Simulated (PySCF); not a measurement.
# Timings for C5H12AlNO: WP04 and PBE0

C5H12AlNO (SMILES C=NC1CCC[O+]1[AlH3-]) has 20 atoms, and is taken here as neutral and with spin multiplicity 1. An NMR calculation at the PBE0/pcSseg-1 level (203 basis functions) finished in 68 s in PySCF, on 1 thread of an Arm Neoverse N1. Every run below took under five minutes.

Neighbour distances include: Al–O 2.03 Å, C–O 1.43 to 1.44 Å, C–N 1.26 to 1.42 Å, C–C 1.53 to 1.54 Å. NMR calculations, computed with PySCF 2.14.0 (with in-house routines). Settings: pcSseg-1 (203 functions); density fitting. Each one ran with 1 thread of an Arm Neoverse N1.

| Method | Mean C shielding (ppm) | Mean H shielding (ppm) | HOMO–LUMO gap (eV) | Wall time | Notes |
| --- | --- | --- | --- | --- | --- |
| PBE0 | 104.2 | 27.16 | 6.74 | 68 s | continuum solvent, water |
| WP04 | 91.9 | 27.84 | 4.48 | 66 s |  |

No ratio is drawn from the two times, since the runs differ in settings.

Times are wall-clock times, each measured once on a host shared with other jobs, which makes it rough. The results hold for the settings shown, and need not be converged.
